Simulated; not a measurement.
# What HF and r²SCAN cost for SnSi2H5OF

SnSi2H5OF (SMILES F[SiH2][O][SnH]=[SiH2]) has 10 atoms, and is taken here as neutral and with spin multiplicity 1. A run at the r²SCAN-D4/def2-SVP level (115 basis functions) needed 2.5 s, on 2 threads of an Intel Xeon Platinum 8259CL (Cascade Lake).

Neighbour distances include: Sn–Si 2.65 Å, Sn–O 2.19 Å, Si–F 1.68 Å, Si–O 1.56 Å. Single points, run with an electronic-structure code. Each run used 2 threads of an Intel Xeon Platinum 8259CL (Cascade Lake).
- r²SCAN-D4 (def2-SVP, 115 functions; no search from other starts; core potential): 2.5 s; energy −971.03552 hartree, HOMO–LUMO gap 2.11 eV
- HF (STO-3G, 60 functions): 1.1 s; energy −6709.24558 hartree

No ratio is drawn from the two times, since the runs differ in settings.

The r²SCAN-D4/def2-SVP run was launched with `dft run input.yaml --threads 2 --pin off --max-ram 4350MiB --events-out events.jsonl --progress --plain --runs-dir runs`.

Times are wall-clock times, each measured once on a host shared with other jobs, which makes it rough. The program was a development build of December 2026, and later builds may differ in speed. Unless noted, its times include a search for a lower state from other starts. Results belong to these settings; their convergence is not shown here.
